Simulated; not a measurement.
The cost of calculations on Pt2S4

The system is a sheet of composition Pt2S4. A run at the HSE06 level (6 atoms, 8×8×1 k mesh) took 2.6 min, on 8 threads of an Arm Neoverse V1. Every run below took under five minutes.

Cell: 6 atoms, edges of 3.543, 3.543 and 25.500 Å, angles of 90°, 90° and 120°. Single points with analysis of states, run with an electronic-structure code. Settings: plane waves to 420 eV with PAW; no spin polarisation. Hardware for each run: 8 threads of an Arm Neoverse V1.

Method  k mesh   Gap (eV)  Wall time  Notes
LDA     12×12×1  0.85      5.3 s      also fields on a grid
PBE     12×12×1  0.95      4.3 s
HSE06   8×8×1    1.67      2.6 min

No ratio to PBE is drawn for HSE06, since the runs differ in settings.

The HSE06 run was launched with:
    dft run input.yaml --threads 8 --pin off --max-ram 24576MiB --backend cpu --events-out ev --progress --plain --runs-dir out

Times are wall-clock times, each measured once on a shared host, where other jobs can slow it. The times of the program are those of a development build of December 2026. Gaps are read on the k mesh, which can miss the band edges. Results belong to these settings; their convergence is not shown here.
